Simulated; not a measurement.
# Cd8Te5Se3: results and run times by method

The system is a periodic cell of composition Cd8Te5Se3. A run at the HSE06 level (64 atoms, 1×1×1 shifted k mesh) took 1.9 min, on one NVIDIA GB300 GPU and 8 threads of an Arm Neoverse V2. Every run below took under five minutes.

Cell: 64 atoms, space group P1, edges of 12.670 Å, angles of 90°, 31.78 Å³ per atom. Single point with forces, populations and analysis of states, run with an electronic-structure code. Settings: plane waves to 420 eV with PAW; a 1×1×1 shifted k mesh; no spin polarisation; symmetry off. HSE06 took 1.9 min on one NVIDIA GB300 GPU and 8 threads of an Arm Neoverse V2. Result: gap 2.34 eV, largest force 0.037 eV/Å.

Starting cell: 64 atoms, space group P1, edges of 12.668 Å, angles of 90°, 31.76 Å³ per atom. Relaxation of the atoms and part of the cell, run with an electronic-structure code. Further output: populations. Settings: plane waves to 420 eV with PAW; a 1×1×1 shifted k mesh; no spin polarisation; symmetry off. PBEsol took 14 s on one NVIDIA GB300 GPU and 8 threads of an Arm Neoverse V2. Result: relaxed volume 31.78 Å³/atom, gap 1.45 eV.

The HSE06 run was launched with `dft run in.yaml --threads 8 --pin off --max-ram 118750MiB --runs-dir r --events-out ev --progress --plain --backend cuda --devices 0,`.

Times are wall-clock times, each measured once on a host shared with other jobs, which makes it rough. Other jobs may have used the GPU too. The program was a development build of December 2026, and later builds may differ in speed. Gaps are read on the k mesh, which can miss the band edges. Results belong to these settings; their convergence is not shown here.
